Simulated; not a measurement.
What HF and r²SCAN cost for CH6BNaOSi

CH6BNaOSi has 11 atoms, and is taken here as neutral and with spin multiplicity 1. A run at the r²SCAN-D4/def2-SVP level (105 basis functions) finished in 2.8 s, on 2 threads of an Arm Neoverse V1. Every run below took under ten seconds.

Neighbour distances include: B–Si 2.00 Å, Na–O 1.89 Å, Na–B 2.77 Å, B–O 1.29 Å. Single points, computed with an electronic-structure code. Each one ran with 2 threads of an Arm Neoverse V1.

Method     Basis                     Energy (hartree)  Wall time  Notes
r²SCAN-D4  def2-SVP (105 functions)  −593.24577        2.8 s      no search from other starts
HF         STO-3G (39 functions)     −584.66914        0.18 s

No cost ratio is given, since the runs differ in settings.

The r²SCAN-D4/def2-SVP run was launched with:
    dft run input.yaml --threads 2 --pin off --max-ram 4350MiB --events-out events.jsonl --progress --plain --runs-dir runs

Times are wall-clock times, each measured once on a host shared with other jobs, which makes it rough. The times of the program are those of a development build of December 2026. Unless noted, its times include a search for a lower state from other starts. The results hold for the settings shown, and need not be converged.
